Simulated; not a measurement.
C4H9Cl3NTa: results and run times by method

C4H9Cl3NTa has 18 atoms, and is taken here with a charge of +1 and with spin multiplicity 2. A run at the PBE0-D4/def2-TZVP level (360 basis functions) finished in 2.0 min, on 4 threads of an Arm Neoverse V1.

Neighbour distances include: Ta–Cl 2.32 Å, Ta–N 1.76 Å, C–N 1.44 Å, C–C 1.54 Å. Single points, run with an electronic-structure code. Settings: def2-TZVP (360 functions); unrestricted; no search from other starts; core potential. Each run used 4 threads of an Arm Neoverse V1.

Method     Energy (hartree)  Wall time  Notes
PBE-D4     −1649.47993       37 s       started from an earlier run
r²SCAN-D4  −1650.09300       1.9 min    started from an earlier run
PBE0-D4    −1649.55376       2.0 min

No ratio to PBE-D4 is drawn for r²SCAN-D4 or PBE0-D4, because of different settings or a start from an earlier run.

The PBE0-D4 run was launched with:
    dft run in.yaml --threads 4 --pin off --events-out ev --progress --plain --max-ram 4787MiB

Each time is the wall time of a single run on a host shared with other jobs, which makes it rough. The program was a development build of December 2026, and later builds may differ in speed. The results hold for the settings shown, and need not be converged.
